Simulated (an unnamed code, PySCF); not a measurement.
# C4H7O: results and run times by method

C4H7O (SMILES [CH]1CCCO1) has 12 atoms, and is taken here as neutral and with spin multiplicity 2. A run at the M06-2X/def2-TZVP level (197 basis functions) took 43 s in PySCF, on 1 thread of an Arm Neoverse V1.

Neighbour distances: C–O 1.36 to 1.42 Å, C–C 1.49 to 1.53 Å, C–H 1.09 to 1.11 Å. Single points, computed with PySCF 2.14.0 (with in-house routines). Settings: unrestricted; density fitting. Each one ran with 1 thread of an Arm Neoverse V1.

| Method | Basis | Energy (hartree) | Dipole (D) | Wall time |
| --- | --- | --- | --- | --- |
| LDA | aug-cc-pVDZ (178 functions) | −229.81388 | 1.80 | 14 s |
| M06-2X | def2-TZVP (197 functions) | −231.77344 | 1.81 | 43 s |

No ratio is drawn from the two times, since the runs differ in settings.

Another geometry was used too. Neighbour distances: C–O 1.37 to 1.41 Å, C–C 1.49 to 1.54 Å, C–H 1.07 to 1.10 Å. Single point, computed with the unnamed code. Settings: def2-SVP (105 functions); unrestricted; no search from other starts. r²SCAN-D4 result: energy −231.48812 hartree.

The r²SCAN-D4/def2-SVP run was launched with `dft run input.yaml --threads 2 --pin off --max-ram 4350MiB --events-out events.jsonl --progress --plain --runs-dir runs`.

Times are wall-clock times, each measured once on a shared host, where other jobs can slow it. Results belong to these settings; their convergence is not shown here.
